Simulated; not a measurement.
The cost of calculations on CAs

CAs has 2 atoms, and is taken here as neutral and with spin multiplicity 6, which need not be its ground state. A run at the CCSD(T)/def2-QZVPP level (146 basis functions) needed 20 s, on 1 thread of an Arm Neoverse V1.

Neighbour distances: C–As 1.84 Å. Single points, computed with an electronic-structure code. Settings: def2-QZVPP (146 functions). Each one ran with 1 thread of an Arm Neoverse V1.

Method   Energy (hartree)  Correlation energy (hartree)  Wall time  Notes
BLYP     −2273.76731       –                             2.8 s      unrestricted
PBE      −2273.34514       –                             3.3 s      unrestricted
B97M-V   −2273.31762       –                             10 s       unrestricted
r²SCAN   −2273.70838       –                             7.0 s      unrestricted
HF       −2271.92885       –                             3.1 s      unrestricted
B3LYP    −2273.77014       –                             4.0 s      unrestricted
PBE0     −2273.41705       –                             4.0 s      unrestricted
ωB97M-V  −2273.59275       –                             12 s       unrestricted
B2PLYP   −2273.28740       –                             7.5 s      15 frozen orbitals; unrestricted
CCSD(T)  −2272.12690       −0.20378                      20 s       15 frozen orbitals; restricted open-shell

No ratio to PBE is drawn for the higher levels, because of different settings or searches for a lower state.

The CCSD(T) run was launched with:
    dft run in.yaml --threads 1 --pin off --events-out ev --progress --plain --max-ram 2393MiB

Each time is the wall time of a single run on a shared host, where other jobs can slow it. The times of the program are those of a development build of December 2026. Unless noted, its times include a search for a lower state from other starts. Results belong to these settings; their convergence is not shown here.
